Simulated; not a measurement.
# What PBE and r²SCAN cost for Al4AsN3

The system is a crystal of composition Al4AsN3. A run at the r²SCAN level (8 atoms, 12×12×2 k mesh) finished in 4.1 s, on 4 threads of an Intel Xeon 6975P-C (Granite Rapids). Every run below took under a minute.

Cell: 8 atoms, space group P3m1, edges of 3.294, 3.294 and 10.943 Å, angles of 90°, 90° and 120°, 12.85 Å³ per atom. Single points with forces, stress and bands on a path, run with an electronic-structure code. Settings: a 12×12×2 k mesh; no spin polarisation. Each one ran with 4 threads of an Intel Xeon 6975P-C (Granite Rapids).

| Method | Basis | Gap (eV) | Pressure (GPa) | Largest force (eV/Å) | Wall time | Notes |
| --- | --- | --- | --- | --- | --- | --- |
| PBE | PAW, 420 eV | none | 3.5 | 0.414 | 3.2 s | also fields on a grid |
| r²SCAN | PAW, 500 eV | none | 0.0 | 0.003 | 4.1 s |  |

No ratio is drawn from the two times, since the runs differ in settings.

Starting cell: 8 atoms, space group P3m1, edges of 3.270, 3.270 and 11.277 Å, angles of 90°, 90° and 120°, 13.05 Å³ per atom. Relaxation of cell and atoms, run with an electronic-structure code. Settings: plane waves to 500 eV with PAW; a 12×12×2 k mesh; no spin polarisation. r²SCAN took 27 s on 4 threads of an Intel Xeon 6975P-C (Granite Rapids). Result: relaxed volume 12.85 Å³/atom, no gap.

The r²SCAN (single point) run was launched with `dft run input.yaml --threads 4 --pin off --max-ram 6451MiB --backend cpu --events-out ev --progress --plain --runs-dir out`.

Times are wall-clock times, each measured once on a shared host, where other jobs can slow it. The times of the program are those of a development build of December 2026. The results hold for the settings shown, and need not be converged.
